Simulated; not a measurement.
# HfSi47C48: results and run times by method

The system is a supercell of composition HfSi47C48. A run at the HSE06 level (96 atoms, 1×1×1 k mesh) finished in 28 s, on one NVIDIA H100 GPU and 4 threads of an AMD EPYC 7R13 (Zen 3). Every run below took under a minute.

Cell: 96 atoms, edges of 9.234, 10.663 and 10.076 Å, angles of 90°, 10.33 Å³ per atom. Single points with forces and populations, run with an electronic-structure code. Settings: no spin polarisation.

| Method | Basis | k mesh | Gap (eV) | Largest force (eV/Å) | Wall time | Hardware | Notes |
| --- | --- | --- | --- | --- | --- | --- | --- |
| PBE | PAW, 420 eV | 1×1×1 shifted | 2.78 | 0.124 | 3.7 s | 1 × NVIDIA H100 + 4 threads, AMD EPYC 7R13 (Zen 3) | symmetry off; also analysis of states |
| PBEsol | PAW, 420 eV | 2×2×2 shifted | 2.63 | 0.069 | 3.2 s | 1 × NVIDIA H100 + 4 threads, AMD EPYC 7R13 (Zen 3) | also stress |
| r²SCAN | PAW, 500 eV | 1×1×1 shifted | 3.17 | 0.105 | 50 s | 7 threads, Arm Neoverse V2 | symmetry off; also analysis of states |
| HSE06 | PAW, 420 eV | 1×1×1 | – | 0.495 | 28 s | 1 × NVIDIA H100 + 4 threads, AMD EPYC 7R13 (Zen 3) | also analysis of states |

No ratio to PBE is drawn for r²SCAN or HSE06, since the runs differ in hardware or settings. At one k point in this cell, the results of HSE06 may be off.

The HSE06 run was launched with `dft run in.yaml --threads 4 --pin off --max-ram 38950MiB --runs-dir r --events-out ev --progress --plain --backend cuda --devices 0, --max-vram 37GiB`.

Each time is the wall time of a single run on a shared host, where other jobs can slow it. Other jobs may have used the GPU too. The program was a development build of December 2026, and later builds may differ in speed. Gaps lie between the cell's highest filled and lowest empty level on the k mesh. The results hold for the settings shown, and need not be converged.
